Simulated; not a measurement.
# TaS: results and run times by method

TaS has 2 atoms, and is taken here as neutral and with spin multiplicity 4, which need not be its ground state. A run at the RPA@PBE/def2-TZVPP level (98 basis functions) finished in 10 s, on one NVIDIA H100 GPU and 2 threads of an AMD EPYC 7R13 (Zen 3). Every run below took under a minute.

Neighbour distances: Ta–S 2.11 Å. Single points, run with an electronic-structure code. Settings: def2-TZVPP (98 functions); unrestricted; core potential.

| Method | Energy (hartree) | Correlation energy (hartree) | Dipole (D) | Wall time | Hardware | Notes |
| --- | --- | --- | --- | --- | --- | --- |
| PBE | −455.01718 | – | – | 12 s | 1 × NVIDIA H100 + 2 threads, AMD EPYC 7R13 (Zen 3) |  |
| r²SCAN | −455.15837 | – | 4.62 | 15 s | 1 × NVIDIA H100 + 2 threads, AMD EPYC 7R13 (Zen 3) | also forces |
| HF | −453.90672 | – | – | 9.5 s | 1 thread, AMD EPYC 7R13 (Zen 3) |  |
| B3LYP | −455.18456 | – | – | 8.0 s | 1 × NVIDIA H100 + 2 threads, AMD EPYC 7R13 (Zen 3) |  |
| CAM-B3LYP | −455.09882 | – | – | 5.5 s | 1 × NVIDIA H100 + 2 threads, AMD EPYC 7R13 (Zen 3) |  |
| ωB97M-V | −455.03261 | – | 5.17 | 11 s | 1 × NVIDIA H100 + 2 threads, AMD EPYC 7R13 (Zen 3) | also forces |
| B2PLYP | −454.83876 | – | – | 8.0 s | 1 × NVIDIA H100 + 2 threads, AMD EPYC 7R13 (Zen 3) | 9 frozen orbitals |
| RPA@PBE | −454.35283 | −0.48095 | – | 10 s | 1 × NVIDIA H100 + 2 threads, AMD EPYC 7R13 (Zen 3) | 9 frozen orbitals |

No ratio to PBE is drawn for the higher levels, because of different settings or searches for a lower state.

The RPA@PBE run was launched with `dft run in.yaml --threads 2 --pin off --events-out ev --progress --plain --max-ram 24576MiB --backend cuda --devices 0, --max-vram 18GiB`.

Times are wall-clock times, each measured once on a host shared with other jobs, which makes it rough. Other jobs may have used the GPU too. The program was a development build of December 2026, and later builds may differ in speed. Unless noted, its times include a search for a lower state from other starts. Results belong to these settings; their convergence is not shown here.
